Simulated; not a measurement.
# The cost of calculations on Zn7Te6

Zn7Te6 has 13 atoms, and is taken here with a charge of +1 and with spin multiplicity 2. A run at the RPA@PBE/def2-SVP level (373 basis functions) needed 18 s, on one NVIDIA H100 GPU and 2 threads of an AMD EPYC 7R13 (Zen 3), building on an earlier run. Every run below took under a minute.

Neighbour distances: Te–Te 2.84 to 3.02 Å, Zn–Te 2.57 to 3.11 Å, Zn–Zn 2.36 to 2.95 Å. Single points, computed with an electronic-structure code. Settings: unrestricted; no search from other starts; core potential; started from an earlier run. Hardware for each run: one NVIDIA H100 GPU and 2 threads of an AMD EPYC 7R13 (Zen 3).

| Method | Basis | Energy (hartree) | Correlation energy (hartree) | Wall time | Notes |
| --- | --- | --- | --- | --- | --- |
| PBE-D4 | def2-SVP (373 functions) | −14060.44017 | – | 7.0 s |  |
| r²SCAN-D4 | def2-TZVP (636 functions) | −14064.74131 | – | 15 s | density fitting |
| PBE0-D4 | def2-SVP (373 functions) | −14060.72361 | – | 11 s |  |
| MP2 | def2-SVP (373 functions) | −14047.88589 | −2.80809 | 13 s | 87 frozen orbitals |
| RPA@PBE | def2-SVP (373 functions) | −14048.58270 | −3.73511 | 18 s | 87 frozen orbitals |

No ratio to PBE-D4/def2-SVP is drawn for the higher levels, because of different settings or a start from an earlier run. ⟨S²⟩ of the unrestricted determinant reaches 1.28, against 0.75 for a pure spin state.

The RPA@PBE/def2-SVP run was launched with `dft run in.yaml --threads 2 --pin off --events-out ev --progress --plain --max-ram 32768MiB --backend cuda --devices 0, --max-vram 18GiB`.

Times are wall-clock times, each measured once on a shared host, where other jobs can slow it. Other jobs may have used the GPU too. The times of the program are those of a development build of December 2026. Results belong to these settings; their convergence is not shown here.
